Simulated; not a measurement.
# CH3F2Ge at 2 levels of theory: results, times and hardware

CH3F2Ge has 7 atoms, and is taken here with a charge of +1 and with spin multiplicity 1. A run at the r²SCAN-D4/def2-SVP level (89 basis functions) finished in 1.5 s, on 2 threads of an Arm Neoverse V1.

Neighbour distances include: Ge–F 2.19 Å, Ge–C 2.01 Å, C–F 1.46 Å, F–H 0.95 Å. No bond of normal length joins CH2FGe and HF, which come within 2.37 Å. Single points, computed with an electronic-structure code. Hardware for each run: 2 threads of an Arm Neoverse V1.

| Method | Basis | Energy (hartree) | Wall time | Notes |
| --- | --- | --- | --- | --- |
| r²SCAN-D4 | def2-SVP (89 functions) | −2315.70067 | 1.5 s | no search from other starts |
| HF | STO-3G (36 functions) | −2286.70070 | 0.16 s |  |

No ratio is drawn from the two times, since the runs differ in settings.

The r²SCAN-D4/def2-SVP run was launched with `dft run input.yaml --threads 2 --pin off --max-ram 4350MiB --events-out events.jsonl --progress --plain --runs-dir runs`.

Each time is the wall time of a single run on a shared host, where other jobs can slow it. The program was a development build of December 2026, and later builds may differ in speed. Unless noted, its times include a search for a lower state from other starts. The results hold for the settings shown, and need not be converged.
